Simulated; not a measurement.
# InAlSnSiH2: results and run times by method

InAlSnSiH2 has 6 atoms, and is taken here with a charge of +1 and with spin multiplicity 2. A run at the r²SCAN-D4/def2-SVP level (98 basis functions) finished in 3.0 s, on 2 threads of an Intel Xeon 6975P-C (Granite Rapids). Every run below took under a minute.

Neighbour distances include: Sn–Si 2.72 Å, Al–Sn 2.55 Å, Al–Si 2.60 Å, Si–H 1.51 Å. No bond of normal length joins AlSnSiH2 and In, which come within 3.16 Å. Single points, run with an electronic-structure code. Settings: unrestricted. Hardware for each run: 2 threads of an Intel Xeon 6975P-C (Granite Rapids).
- r²SCAN-D4 (def2-SVP, 98 functions; no search from other starts; core potential): 3.0 s; energy −937.22864 hartree
- HF (STO-3G, 74 functions): 11 s; energy −12171.68904 hartree

No ratio is drawn from the two times, since the runs differ in settings. ⟨S²⟩ of the unrestricted determinant reaches 1.16, against 0.75 for a pure spin state.

The r²SCAN-D4/def2-SVP run was launched with `dft run input.yaml --threads 2 --pin off --max-ram 4350MiB --events-out events.jsonl --progress --plain --runs-dir runs`.

Times are wall-clock times, each measured once on a host shared with other jobs, which makes it rough. The times of the program are those of a development build of December 2026. Unless noted, its times include a search for a lower state from other starts. The results hold for the settings shown, and need not be converged.
